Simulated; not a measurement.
# C7H5Cl: results and run times by method

C7H5Cl (SMILES C#CC1=CC(Cl)=CC1) has 13 atoms, and is taken here as neutral and with spin multiplicity 1. A run at the CCSD(T)/def2-SVP level (141 basis functions) took 20 s, on 4 threads of an Arm Neoverse V2.

Neighbour distances: C–Cl 1.72 Å, C–C 1.22 to 1.51 Å, C–H 1.07 to 1.11 Å. Single points, run with an electronic-structure code. Each one ran with 4 threads of an Arm Neoverse V2.
- MP2 (def2-TZVPP, 329 functions; 12 frozen orbitals): 7.8 s; energy −728.77243 hartree, correlation energy −1.27876 hartree
- CCSD(T) (def2-SVP, 141 functions; 12 frozen orbitals): 20 s; energy −728.17292 hartree, correlation energy −1.13350 hartree

No ratio is drawn from the two times, since the runs differ in settings.

Another geometry was used too. Neighbour distances: C–Cl 1.72 Å, C–C 1.20 to 1.50 Å, C–H 1.05 to 1.09 Å. Single point, computed with an electronic-structure code. Settings: def2-SVP (141 functions); no search from other starts. r²SCAN-D4 took 1.5 s on 4 threads of an Arm Neoverse V2. Result: energy −729.32060 hartree.

The CCSD(T)/def2-SVP run was launched with `dft run input.yaml --threads 4 --pin off --max-ram 7830MiB --events-out events.jsonl --progress --plain --runs-dir runs`.

Each time is the wall time of a single run on a host shared with other jobs, which makes it rough. The times of the program are those of a development build of December 2026. Unless noted, its times include a search for a lower state from other starts. Results belong to these settings; their convergence is not shown here.
